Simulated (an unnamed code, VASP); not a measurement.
What HSE06 cost for TiSi11N15

The system is a supercell of composition TiSi11N15 with a charge of +3 per cell. A run at the HSE06 level (27 atoms, 1×1×1 shifted k mesh) finished in 14 s in the unnamed code, on 8 threads of an Arm Neoverse V1.

Cell: 27 atoms, edges of 7.663, 7.663 and 5.852 Å, angles of 90°, 90° and 120°, 11.02 Å³ per atom. Single points with forces, run with the unnamed code. Settings: a 1×1×1 shifted k mesh; no spin polarisation. Hardware for each run: 8 threads of an Arm Neoverse V1.

Method  Basis                         Gap (eV)  Largest force (eV/Å)  Wall time
LDA     PAW (an earlier set), 420 eV  0.53      0.285                 1.4 s
PBEsol  PAW (an earlier set), 420 eV  0.54      0.151                 1.4 s
r²SCAN  PAW (an earlier set), 500 eV  0.72      0.388                 2.9 s
HSE06   PAW (an earlier set), 420 eV  1.54      0.737                 14 s

With matching settings and hardware, HSE06 took about 10 times as long as LDA. No ratio to LDA is drawn for r²SCAN, since the runs differ in settings. The gap is 1.01 eV wider with HSE06 than with LDA. At one k point in this cell, the results of HSE06 may be off.

Cell: 27 atoms, edges of 7.663, 7.663 and 5.852 Å, angles of 90°, 90° and 120°, 11.02 Å³ per atom. Its atoms' positions may differ from those above. Single points with forces, stress and fields on a grid, computed with VASP 6.6.1. Settings: plane waves to 520 eV with PAW (N, Si, Ti_sv); a 1×1×1 k mesh; no spin polarisation.

Method  Largest force (eV/Å)  Hardware                                             Notes
PBE     0.065                 1 MPI rank, Intel Xeon (Emerald Rapids)
PBE0    1.370                 1 × NVIDIA H100 + 1 MPI rank, AMD EPYC 7R13 (Zen 3)  PRECFOCK = Fast

The HSE06 run was launched with:
    dft run input.yaml --threads 8 --pin off --max-ram 18841MiB --backend cpu --events-out ev --progress --plain --runs-dir out

Each time is the wall time of a single run on a host shared with other jobs, which makes it rough. The unnamed code was a development build of December 2026, and later builds may differ in speed. Gaps lie between the cell's highest filled and lowest empty level on the k mesh. The 1×1×1 mesh is coarse, and a denser one would cost more. The results hold for the settings shown, and need not be converged.
